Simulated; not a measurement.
# The cost of calculations on C4H7NOSSi

C4H7NOSSi (SMILES COc1ncc([SiH3])s1) has 15 atoms, and is taken here as neutral and with spin multiplicity 1. A run at the CCSD(T)/def2-SVP level (155 basis functions) needed 3.5 min, on 2 threads of an AMD EPYC (Zen 3).

Neighbour distances include: C–S 1.76 Å, Si–C 1.87 Å, C–O 1.33 to 1.43 Å, C–N 1.30 to 1.37 Å. Single points, computed with an electronic-structure code. Each one ran with 2 threads of an AMD EPYC (Zen 3).

| Method | Basis | Energy (hartree) | Correlation energy (hartree) | Wall time | Notes |
| --- | --- | --- | --- | --- | --- |
| MP2 | def2-TZVPP (368 functions) | −972.80546 | −1.37108 | 75 s | 16 frozen orbitals |
| CCSD(T) | def2-SVP (155 functions) | −972.07092 | −1.20627 | 3.5 min | 16 frozen orbitals |

No cost ratio is given, since the runs differ in settings.

Another geometry was used too. Neighbour distances include: C–S 1.75 Å, Si–C 1.87 Å, C–O 1.33 to 1.42 Å, C–N 1.28 to 1.36 Å. Single point, run with an electronic-structure code. Settings: def2-SVP (155 functions); no search from other starts. r²SCAN-D4 took 9.3 s on 2 threads of an AMD EPYC (Zen 3). Result: energy −973.64499 hartree, HOMO–LUMO gap 4.48 eV.

The CCSD(T)/def2-SVP run was launched with `dft run input.yaml --threads 2 --pin off --max-ram 5220MiB --events-out events.jsonl --progress --plain --runs-dir runs`.

Times are wall-clock times, each measured once on a host shared with other jobs, which makes it rough. The program was a development build of December 2026, and later builds may differ in speed. Unless noted, its times include a search for a lower state from other starts. The results hold for the settings shown, and need not be converged.
